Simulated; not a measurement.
AlSi2NH4Cl2: results and run times by method

AlSi2NH4Cl2 (SMILES [Cl][Al]1[SiH2]N[SiH]1Cl) has 10 atoms, and is taken here as neutral and with spin multiplicity 1. A run at the CCSD(T)/def2-TZVPP level (297 basis functions) took 2.7 min, on 4 threads of an Intel Xeon Platinum 8375C (Ice Lake).

Neighbour distances include: Si–Cl 2.08 Å, Al–Cl 2.09 Å, Al–Si 2.44 Å, Si–N 1.73 to 1.76 Å. Single points, computed with an electronic-structure code. Each run used 4 threads of an Intel Xeon Platinum 8375C (Ice Lake).

Method     Basis                       Energy (hartree)  Correlation energy (hartree)  HOMO–LUMO gap (eV)  Dipole (D)  Wall time  Notes
LDA        def2-TZVPP (297 functions)  −1792.42118       –                             2.67                –           2.0 s
revPBE-D4  def2-TZVPP (297 functions)  −1798.88111       –                             2.82                –           2.9 s
B97M-V     def2-TZVPP (297 functions)  −1798.76333       –                             3.02                –           9.0 s
r²SCAN-D4  def2-TZVPP (297 functions)  −1799.05008       –                             3.11                1.75        5.5 s      also forces
HSE06-D4   def2-TZVPP (297 functions)  −1798.46757       –                             3.74                –           6.0 s
PBE0-D4    def2-TZVPP (297 functions)  −1798.50523       –                             4.50                –           6.0 s
ωB97X-V    def2-TZVPP (297 functions)  −1798.93040       –                             8.58                –           11 s
B2PLYP     def2-TZVPP (297 functions)  −1798.55459       –                             –                   –           8.5 s      26 frozen orbitals
MP2        def2-QZVPP (527 functions)  −1796.82200       −0.96249                      –                   –           26 s       26 frozen orbitals
RPA@PBE    def2-TZVPP (297 functions)  −1797.23144       −1.50742                      –                   –           5.5 s      26 frozen orbitals
CCSD(T)    def2-TZVPP (297 functions)  −1796.80117       −0.99417                      –                   –           2.7 min    26 frozen orbitals

With matching settings and hardware, B2PLYP/def2-TZVPP took about 4.3 times as long as LDA/def2-TZVPP, RPA@PBE/def2-TZVPP about 2.8 times and CCSD(T)/def2-TZVPP about 81 times. No ratio to LDA/def2-TZVPP is drawn for r²SCAN-D4/def2-TZVPP or MP2/def2-QZVPP, since the runs differ in settings.

The CCSD(T)/def2-TZVPP run was launched with:
    dft run in.yaml --threads 4 --pin off --events-out ev --progress --plain --max-ram 10444MiB

Times are wall-clock times, each measured once on a shared host, where other jobs can slow it. The times of the program are those of a development build of December 2026. Unless noted, its times include a search for a lower state from other starts. The results hold for the settings shown, and need not be converged.
